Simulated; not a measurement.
Si2NF2 at 2 levels of theory: results, times and hardware

Si2NF2 (SMILES N#[Si][Si+](F)F) has 5 atoms, and is taken here with a charge of +1 and with spin multiplicity 1. A run at the r²SCAN-D4/def2-SVP level (78 basis functions) needed 1.4 s, on 1 thread of an Intel Xeon 6975P-C (Granite Rapids).

Neighbour distances: Si–Si 2.28 Å, Si–F 1.57 Å, Si–N 1.56 Å. Single points, computed with an electronic-structure code. Hardware for each run: 1 thread of an Intel Xeon 6975P-C (Granite Rapids).

Method     Basis                    Energy (hartree)  HOMO–LUMO gap (eV)  Wall time  Notes
r²SCAN-D4  def2-SVP (78 functions)  −832.48958        2.12                1.4 s      no search from other starts
HF         STO-3G (33 functions)    −820.66808        –                   0.22 s

No ratio is drawn from the two times, since the runs differ in settings.

The r²SCAN-D4/def2-SVP run was launched with:
    dft run input.yaml --threads 1 --pin off --max-ram 2610MiB --events-out events.jsonl --progress --plain --runs-dir runs

Times are wall-clock times, each measured once on a shared host, where other jobs can slow it. The program was a development build of December 2026, and later builds may differ in speed. Unless noted, its times include a search for a lower state from other starts. Results belong to these settings; their convergence is not shown here.
